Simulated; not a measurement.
C2H5BO: results and run times by method

C2H5BO (SMILES CC1BO1) has 9 atoms, and is taken here as neutral and with spin multiplicity 1. A run at the CCSD(T)/def2-TZVPP level (194 basis functions) finished in 42 s, on 2 threads of an Arm Neoverse V2.

Neighbour distances include: C–O 1.51 Å, B–O 1.33 Å, C–C 1.50 Å, B–C 1.51 Å. Single points, computed with an electronic-structure code. Each run used 2 threads of an Arm Neoverse V2.

Method        Basis                       Energy (hartree)  Correlation energy (hartree)  HOMO–LUMO gap (eV)  Dipole (D)  Wall time  Notes
LDA           def2-TZVPP (194 functions)  −177.78301        –                             4.96                –           0.90 s
BLYP-D4       def2-TZVPP (194 functions)  −179.29745        –                             5.13                –           1.6 s
B97M-V        def2-TZVPP (194 functions)  −179.34293        –                             5.72                –           7.5 s
r²SCAN-D4     def2-TZVPP (194 functions)  −179.24839        –                             5.73                1.40        3.7 s      also forces
CAM-B3LYP-D4  def2-TZVPP (194 functions)  −179.26837        –                             9.92                –           2.4 s
HSE06-D4      def2-TZVPP (194 functions)  −179.13011        –                             6.64                –           2.1 s
PBE0-D4       def2-TZVPP (194 functions)  −179.14048        –                             7.43                –           2.0 s
PBE-QIDH      def2-TZVPP (194 functions)  −179.10863        –                             –                   –           3.5 s      4 frozen orbitals
MP2           def2-QZVPP (378 functions)  −178.97562        −0.71944                      –                   –           13 s       4 frozen orbitals
RPA@PBE       def2-TZVPP (194 functions)  −179.30664        −1.09986                      –                   –           3.7 s      4 frozen orbitals
CCSD(T)       def2-TZVPP (194 functions)  −178.97718        −0.72951                      –                   –           42 s       4 frozen orbitals

At the same numerical settings on the same kind of machine, PBE-QIDH/def2-TZVPP took about 2.2 times as long as BLYP-D4/def2-TZVPP, RPA@PBE/def2-TZVPP about 2.3 times and CCSD(T)/def2-TZVPP about 26 times. No ratio to BLYP-D4/def2-TZVPP is drawn for r²SCAN-D4/def2-TZVPP or MP2/def2-QZVPP, since the runs differ in settings.

The CCSD(T)/def2-TZVPP run was launched with:
    dft run in.yaml --threads 2 --pin off --events-out ev --progress --plain --max-ram 4352MiB

Times are wall-clock times, each measured once on a host shared with other jobs, which makes it rough. The times of the program are those of a development build of December 2026. Unless noted, its times include a search for a lower state from other starts. The results hold for the settings shown, and need not be converged.
